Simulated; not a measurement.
# CoF at 11 levels of theory: results, times and hardware

CoF has 2 atoms, and is taken here with a charge of +1 and with spin multiplicity 4, which need not be its ground state. A run at the CCSDT(Q)/def2-SVP level (45 basis functions) took 1.9 min, on 1 thread of an Arm Neoverse V2.

Neighbour distances: Co–F 1.75 Å. Single points, computed with an electronic-structure code. Settings: unrestricted.

| Method | Basis | Energy (hartree) | Correlation energy (hartree) | Wall time | Hardware | Notes |
| --- | --- | --- | --- | --- | --- | --- |
| PBE | def2-SVP (45 functions) | −1481.68122 | – | 15 s | 1 thread, Arm Neoverse V2 |  |
| r²SCAN | def2-SVP (45 functions) | −1481.96349 | – | 24 s | 1 thread, Arm Neoverse V2 | also forces |
| HF | def2-SVP (45 functions) | −1480.30651 | – | 2.2 s | 1 thread, Arm Neoverse V2 |  |
| B3LYP | def2-SVP (45 functions) | −1482.05201 | – | 7.5 s | 1 thread, Arm Neoverse V2 |  |
| HSE06 | def2-SVP (45 functions) | −1481.68543 | – | 10 s | 1 thread, Arm Neoverse V2 |  |
| ωB97X-V | def2-SVP (45 functions) | −1481.82756 | – | 34 s | 1 thread, Arm Neoverse V2 |  |
| B2PLYP | def2-SVP (45 functions) | −1481.63964 | – | 12 s | 1 thread, Arm Neoverse V2 | 10 frozen orbitals |
| MP2 | def2-SVP (45 functions) | −1480.63456 | −0.32805 | 6.0 s | 1 thread, Arm Neoverse V2 | 10 frozen orbitals; also forces |
| RPA@PBE | def2-SVP (45 functions) | −1480.78399 | −0.58344 | 14 s | 1 thread, Arm Neoverse V2 | 10 frozen orbitals |
| CCSD(T) | def2-SVP (45 functions) | −1480.64882 | −0.34231 | 28 s | 1 thread, Arm Neoverse V2 | 10 frozen orbitals; also forces |
| CCSD(T) | def2-TZVPP (95 functions) | −1481.11990 | −0.49511 | 31 s | 1 × NVIDIA H100 + 2 threads, AMD EPYC 7R13 (Zen 3) | 10 frozen orbitals |
| CCSDT(Q) | def2-SVP (45 functions) | −1480.65133 | −0.34482 | 1.9 min | 1 thread, Arm Neoverse V2 | 10 frozen orbitals |

No ratio to PBE/def2-SVP is drawn for the higher levels, because of different hardware or settings or searches for a lower state. CCSDT(Q)/def2-SVP lies 2.51 millihartree below CCSD(T)/def2-SVP.

The CCSDT(Q)/def2-SVP run was launched with `dft run in.yaml --threads 1 --pin off --events-out ev --progress --plain --max-ram 2393MiB`.

Each time is the wall time of a single run on a host shared with other jobs, which makes it rough. Other jobs may have used the GPU too. The times of the program are those of a development build of December 2026. Unless noted, its times include a search for a lower state from other starts. Results belong to these settings; their convergence is not shown here.
